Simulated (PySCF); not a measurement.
# C2H5LiOP at 2 levels of theory: results, times and hardware

C2H5LiOP has 10 atoms, and is taken here with a charge of +1 and with spin multiplicity 1. An NMR calculation at the PBE0/pcSseg-1 level (112 basis functions) needed 5.7 s in PySCF, on 1 thread of an Arm Neoverse V2. Every run below took under ten seconds.

Neighbour distances include: C–P 1.68 Å, C–O 1.38 to 1.43 Å, Li–O 1.83 Å, P–H 1.43 Å. NMR calculation, run with PySCF 2.14.0 (with in-house routines). Settings: pcSseg-1 (112 functions); density fitting. PBE0 took 5.7 s on 1 thread of an Arm Neoverse V2. Result: mean C shielding 57.6 ppm, mean H shielding 25.96 ppm, HOMO–LUMO gap 5.75 eV.

The geometry is the same as above. Single point, computed with PySCF 2.14.0 (with in-house routines). Settings: def2-TZVP (174 functions); density fitting. ωB97X-D3(BJ) took 6.9 s on 1 thread of an Arm Neoverse V2. Result: energy −503.22306 hartree, HOMO–LUMO gap 9.20 eV.

Times are wall-clock times, each measured once on a shared host, where other jobs can slow it. Results belong to these settings; their convergence is not shown here.
